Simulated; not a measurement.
# Timings for C3H3BrN2O: r²SCAN, CCSD(T) and more

C3H3BrN2O (SMILES On1ccc(Br)n1) has 10 atoms, and is taken here as neutral and with spin multiplicity 1. A run at the CCSD(T)/def2-SVP level (131 basis functions) took 63 s, on 2 threads of an Arm Neoverse V1. Every run below took under five minutes.

Neighbour distances include: C–Br 1.88 Å, N–O 1.36 Å, N–N 1.32 Å, C–N 1.34 to 1.35 Å. Single points, computed with an electronic-structure code. Hardware for each run: 2 threads of an Arm Neoverse V1.
- MP2 (def2-TZVPP, 276 functions; 15 frozen orbitals): 18 s; energy −2872.92730 hartree, correlation energy −1.39275 hartree
- CCSD(T) (def2-SVP, 131 functions; 15 frozen orbitals): 63 s; energy −2872.06814 hartree, correlation energy −1.19807 hartree

No cost ratio is given, since the runs differ in settings.

Another geometry was used too. Neighbour distances include: C–Br 1.87 Å, N–O 1.36 Å, N–N 1.31 Å, C–N 1.33 to 1.34 Å. Single point, run with an electronic-structure code. Settings: def2-SVP (131 functions); no search from other starts. r²SCAN-D4 took 4.2 s on 2 threads of an Arm Neoverse V1. Result: energy −2874.21837 hartree, HOMO–LUMO gap 5.32 eV.

The CCSD(T)/def2-SVP run was launched with `dft run input.yaml --threads 2 --pin off --max-ram 5220MiB --events-out events.jsonl --progress --plain --runs-dir runs`.

Each time is the wall time of a single run on a shared host, where other jobs can slow it. The program was a development build of December 2026, and later builds may differ in speed. Unless noted, its times include a search for a lower state from other starts. The results hold for the settings shown, and need not be converged.
